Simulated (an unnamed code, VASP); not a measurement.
# Ga4AsP3: results and run times by method

The system is a crystal of composition Ga4AsP3. A run at the HSE06 level (8 atoms, 4×4×4 k mesh) needed 1.9 min in the unnamed code, on 4 threads of an Arm Neoverse V1.

Cell: 8 atoms, space group P-43m, edges of 5.504 Å, angles of 90°, 20.84 Å³ per atom. Single points with forces, stress and bands on a path, run with the unnamed code. Settings: no spin polarisation. Each one ran with 4 threads of an Arm Neoverse V1.

| Method | Basis | k mesh | Gap (eV) | Pressure (GPa) | Largest force (eV/Å) | Wall time | Notes |
| --- | --- | --- | --- | --- | --- | --- | --- |
| PBE | PAW, 420 eV | 6×6×6 | 1.30 | 2.6 | 0.049 | 13 s | also fields on a grid |
| r²SCAN | PAW, 500 eV | 6×6×6 | 1.58 | 0.0 | 0.002 | 13 s |  |
| HSE06 | PAW, 420 eV | 4×4×4 | 1.94 | 0.6 | 0.007 | 1.9 min |  |
| PBE0 | PAW, 420 eV | 4×4×4 | 2.59 | 0.4 | 0.007 | 2.0 min | also fields on a grid |

No ratio to PBE is drawn for r²SCAN, HSE06 or PBE0, since the runs differ in settings.

Starting cell: 8 atoms, space group P-43m, edges of 5.564 Å, angles of 90°, 21.53 Å³ per atom. Relaxation of cell and atoms, computed with VASP 6.6.1. Settings: plane waves to 600 eV with PAW (As, Ga_d, P); a 4×4×4 k mesh; no spin polarisation; r²SCAN. Result: relaxed volume 20.83 Å³/atom, gap 1.57 eV.

The HSE06 run was launched with `dft run input.yaml --threads 4 --pin off --max-ram 6451MiB --backend cpu --events-out ev --progress --plain --runs-dir out`.

Times are wall-clock times, each measured once on a shared host, where other jobs can slow it. The times of the unnamed code are those of a development build of December 2026. Gaps are read on the k mesh, which can miss the band edges. Results belong to these settings; their convergence is not shown here.
